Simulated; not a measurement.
# What PBE and B3LYP cost for ZnH2OCl2

ZnH2OCl2 has 6 atoms, and is taken here as neutral and with spin multiplicity 1. A geometry optimisation at the B3LYP-D4/def2-mTZVP level (107 basis functions) took 7.9 s, on 4 threads of an AMD EPYC 9R45 (Zen 5).

Neighbour distances at the start: Zn–Cl 2.11 to 2.21 Å, O–H 0.97 to 0.99 Å. No bond of normal length joins ZnCl2 and H2O, which come within 2.57 Å. Geometry optimisation, computed with an electronic-structure code. Settings: def2-mTZVP (107 functions). B3LYP-D4 took 7.9 s on 4 threads of an AMD EPYC 9R45 (Zen 5). Result: energy −2776.48817 hartree, dipole 4.70 D.

Neighbour distances at the start: Zn–Cl 2.11 to 2.21 Å, O–H 0.98 to 0.99 Å. No bond of normal length joins ZnCl2 and H2O, which come within 2.57 Å. Geometry optimisation, run with an electronic-structure code. Settings: def2-SVP (91 functions). PBE took 12 s on 2 threads of an Arm Neoverse V2. Result: energy −2775.00311 hartree, dipole 4.30 D.

The B3LYP-D4/def2-mTZVP run was launched with `dft run input.yaml --threads 4 --pin off --max-ram 5120MiB --backend cpu --events-out ev --progress --plain --runs-dir out`.

Times are wall-clock times, each measured once on a shared host, where other jobs can slow it. The program was a development build of December 2026, and later builds may differ in speed. Unless noted, its times include a search for a lower state from other starts. The results hold for the settings shown, and need not be converged.
